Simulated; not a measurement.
# What PBE and r²SCAN cost for PdTe

The system is a crystal of composition PdTe. A run at the r²SCAN level (4 atoms, 10×10×6 k mesh) took 36 s, on 1 thread of an Arm Neoverse V2. Every run below took under five minutes.

Cell: 4 atoms, space group P4_2/mmc, edges of 4.115, 4.115 and 6.623 Å, angles of 90°, 28.03 Å³ per atom. Single points with forces and stress, run with an electronic-structure code. Settings: a 10×10×6 k mesh; no spin polarisation. Each run used 1 thread of an Arm Neoverse V2.
- PBE (plane waves to 420 eV with PAW; also bands on a path, DOS, Bader charges, populations and fields on a grid): 80 s; no gap, pressure 0.0 GPa
- r²SCAN (plane waves to 500 eV with PAW): 36 s; no gap, pressure −1.6 GPa

No ratio is drawn from the two times, since the runs differ in settings.

The r²SCAN run was launched with `dft run input.yaml --threads 1 --pin off --max-ram 2560MiB --backend cpu --events-out ev --progress --plain --runs-dir out`.

Each time is the wall time of a single run on a shared host, where other jobs can slow it. The times of the program are those of a development build of December 2026. The results hold for the settings shown, and need not be converged.
